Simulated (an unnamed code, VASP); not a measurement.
# The cost of calculations on Li3Ru

The system is a crystal of composition Li3Ru. A relaxation of the atoms at the r²SCAN level (8 atoms, 6×6×3 k mesh) finished in 92 s in the unnamed code, on 2 threads of an Arm Neoverse V2, building on an earlier run.

Starting cell: 8 atoms, space group Cmcm, edges of 2.895, 4.796 and 7.681 Å, angles of 90°, 90° and 72.4°, 12.71 Å³ per atom. Relaxation of the atoms, computed with the unnamed code. Further output: DOS, Bader charges, populations and fields on a grid. Settings: plane waves to 500 eV with PAW; a 6×6×3 k mesh; no spin polarisation; started from an earlier run. r²SCAN took 92 s on 2 threads of an Arm Neoverse V2. Result: no gap.

Another cell: 8 atoms, space group Cmcm, edges of 5.407, 5.407 and 4.392 Å, angles of 90°, 90° and 66.4°, 14.71 Å³ per atom. Single point with forces and stress, computed with VASP 6.6.1. Settings: plane waves to 750 eV with PAW (Li_sv, Ru_pv); an 8×8×8 k mesh; no spin polarisation; PBE. Result: no gap, pressure −0.1 GPa, largest force 0.030 eV/Å.

The r²SCAN run was launched with `dft run input.yaml --threads 2 --pin off --max-ram 3584MiB --backend cpu --events-out ev --progress --plain --runs-dir out`.

Each time is the wall time of a single run on a host shared with other jobs, which makes it rough. The unnamed code was a development build of December 2026, and later builds may differ in speed. The results hold for the settings shown, and need not be converged.
